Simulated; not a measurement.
# What HF and r²SCAN cost for C2H6MoO2

C2H6MoO2 has 11 atoms, and is taken here as neutral and with spin multiplicity 1. A run at the r²SCAN-D4/def2-SVP level (117 basis functions) finished in 2.7 s, on 2 threads of an Arm Neoverse V2. Every run below took under ten seconds.

Neighbour distances include: Mo–O 1.65 Å, Mo–C 1.86 to 2.14 Å, Mo–H 1.65 Å, O–H 0.96 to 0.97 Å. No bond of normal length joins C2H4MoO and H2O, which come within 2.29 Å. Single points, run with an electronic-structure code. Hardware for each run: 2 threads of an Arm Neoverse V2.

| Method | Basis | Energy (hartree) | HOMO–LUMO gap (eV) | Wall time | Notes |
| --- | --- | --- | --- | --- | --- |
| r²SCAN-D4 | def2-SVP (117 functions) | −298.02987 | 0.50 | 2.7 s | no search from other starts; core potential |
| HF | STO-3G (53 functions) | −4161.71322 | – | 1.2 s |  |

No ratio is drawn from the two times, since the runs differ in settings.

The r²SCAN-D4/def2-SVP run was launched with `dft run input.yaml --threads 2 --pin off --max-ram 5220MiB --events-out events.jsonl --progress --plain --runs-dir runs`.

Each time is the wall time of a single run on a host shared with other jobs, which makes it rough. The times of the program are those of a development build of December 2026. Unless noted, its times include a search for a lower state from other starts. The results hold for the settings shown, and need not be converged.
